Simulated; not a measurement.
# CNaSeSi: results and run times by method

CNaSeSi (SMILES [Se][Si]1=[C+][Na-]1) has 4 atoms, and is taken here as neutral and with spin multiplicity 2. A run at the CCSD(T)/def2-SVP level (79 basis functions) took 1.7 min, on 1 thread of an AMD EPYC (Zen 3). Every run below took under five minutes.

Neighbour distances: Si–Se 2.12 Å, Na–Si 3.35 Å, Si–C 1.74 Å, Na–C 2.27 Å. Single points, run with an electronic-structure code. Settings: unrestricted. Hardware for each run: 1 thread of an AMD EPYC (Zen 3).
- MP2 (def2-TZVPP, 153 functions; 16 frozen orbitals): 2.2 min; energy −2889.07998 hartree, correlation energy −0.64959 hartree
- CCSD(T) (def2-SVP, 79 functions; 16 frozen orbitals): 1.7 min; energy −2888.38639 hartree, correlation energy −0.46181 hartree

No cost ratio is given, since the runs differ in settings. ⟨S²⟩ of the unrestricted determinant reaches 1.26, against 0.75 for a pure spin state. The T1 diagnostic reaches 0.047, so coupled cluster is less dependable here than usual.

The CCSD(T)/def2-SVP run was launched with `dft run input.yaml --threads 1 --pin off --max-ram 2610MiB --events-out events.jsonl --progress --plain --runs-dir runs`.

Times are wall-clock times, each measured once on a host shared with other jobs, which makes it rough. The times of the program are those of a development build of December 2026. Unless noted, its times include a search for a lower state from other starts. The results hold for the settings shown, and need not be converged.
